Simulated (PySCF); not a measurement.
# C8H9O2: results and run times by method

C8H9O2 (SMILES Cc1ccccc1C([O-])O) has 19 atoms, and is taken here with a charge of −1 and with spin multiplicity 1. An NMR calculation at the PBE0/pcSseg-1 level (215 basis functions) finished in 25 s in PySCF, on 1 thread of an Intel Xeon 6975P-C (Granite Rapids). Every run below took under a minute.

Neighbour distances: C–O 1.31 to 1.47 Å, C–C 1.39 to 1.54 Å, O–H 0.97 Å, C–H 1.09 to 1.14 Å. NMR calculation, run with PySCF 2.14.0 (with in-house routines). Settings: pcSseg-1 (215 functions); density fitting. PBE0 took 25 s on 1 thread of an Intel Xeon 6975P-C (Granite Rapids). Result: mean C shielding 66.0 ppm, mean H shielding 26.49 ppm, HOMO–LUMO gap 4.24 eV.

The geometry is the same as above. Single point, computed with PySCF 2.14.0 (with in-house routines). Settings: ma-def2-SVP (225 functions); density fitting. ωB97X-D3(BJ) took 14 s on 1 thread of an Intel Xeon 6975P-C (Granite Rapids). Result: energy −460.60787 hartree, HOMO–LUMO gap 7.63 eV.

Each time is the wall time of a single run on a shared host, where other jobs can slow it. Results belong to these settings; their convergence is not shown here.
